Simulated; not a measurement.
What LDA and r²SCAN cost for PoCl2

The system is a crystal of composition PoCl2. A run at the r²SCAN level (3 atoms, 10×10×10 k mesh) finished in 26 s, on 2 threads of an Arm Neoverse V1. Every run below took under a minute.

Cell: 3 atoms, space group I4/mmm, edges of 5.330 Å, angles of 126.8°, 126.8° and 78.6°, 31.32 Å³ per atom. Single points with forces, stress and populations, computed with an electronic-structure code. Settings: plane waves to 600 eV with PAW; a 10×10×10 k mesh; no spin polarisation. Each one ran with 2 threads of an Arm Neoverse V1.

Method  Gap (eV)  Pressure (GPa)  Largest force (eV/Å)  Wall time  Notes
LDA     none      −3.5            0.133                 13 s
PBEsol  none      −2.1            0.095                 14 s
r²SCAN  none      −1.0            0.118                 26 s       also fields on a grid

No ratio to LDA is drawn for r²SCAN, since the runs differ in settings.

The r²SCAN run was launched with:
    dft run input.yaml --threads 2 --pin off --max-ram 3072MiB --backend cpu --events-out ev --progress --plain --runs-dir out

Times are wall-clock times, each measured once on a host shared with other jobs, which makes it rough. The times of the program are those of a development build of December 2026. Results belong to these settings; their convergence is not shown here.
